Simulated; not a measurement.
# What PBE and CCSD(T) cost for Li4N

Li4N has 5 atoms, and is taken here with a charge of +1 and with spin multiplicity 1. A run at the CCSD(T)/def2-TZVPP level (107 basis functions) took 2.1 s, on 4 threads of an Arm Neoverse V2, building on an earlier run. Every run below took under ten seconds.

Neighbour distances: Li–N 1.78 Å, Li–Li 2.90 to 2.91 Å. Single points, computed with an electronic-structure code. Settings: no search from other starts. Each run used 4 threads of an Arm Neoverse V2.

| Method | Basis | Energy (hartree) | Correlation energy (hartree) | HOMO–LUMO gap (eV) | Wall time | Notes |
| --- | --- | --- | --- | --- | --- | --- |
| BLYP-D4 | def2-TZVP (87 functions) | −84.73200 | – | 2.48 | 0.45 s | started from an earlier run |
| PBE-D4 | def2-TZVP (87 functions) | −84.58631 | – | 2.62 | 0.40 s | started from an earlier run |
| r²SCAN-D4 | def2-TZVP (87 functions) | −84.69125 | – | 3.19 | 0.85 s | started from an earlier run |
| HF | 6-31G (45 functions) | −84.11815 | – | 8.42 | 0.15 s |  |
| B3LYP-D4 | def2-TZVP (87 functions) | −84.77345 | – | 3.79 | 0.45 s | started from an earlier run |
| CAM-B3LYP-D4 | def2-TZVP (87 functions) | −84.66947 | – | 6.10 | 0.50 s | started from an earlier run |
| HSE06-D4 | def2-TZVP (87 functions) | −84.58959 | – | 3.52 | 0.50 s | started from an earlier run |
| MP2 | def2-TZVP (87 functions) | −84.54074 | −0.38958 | – | 0.20 s | 1 frozen orbital; started from an earlier run |
| RPA@PBE | def2-TZVP (87 functions) | −84.78387 | −0.65261 | – | 0.75 s | 1 frozen orbital; started from an earlier run |
| CCSD(T) | def2-TZVPP (107 functions) | −84.57113 | −0.41916 | – | 2.1 s | 1 frozen orbital; started from an earlier run |

No ratio to PBE-D4/def2-TZVP is drawn for the higher levels, because of different settings or a start from an earlier run.

The CCSD(T)/def2-TZVPP run was launched with `dft run in.yaml --threads 4 --pin off --events-out ev --progress --plain --max-ram 3916MiB`.

Times are wall-clock times, each measured once on a shared host, where other jobs can slow it. The times of the program are those of a development build of December 2026. Results belong to these settings; their convergence is not shown here.
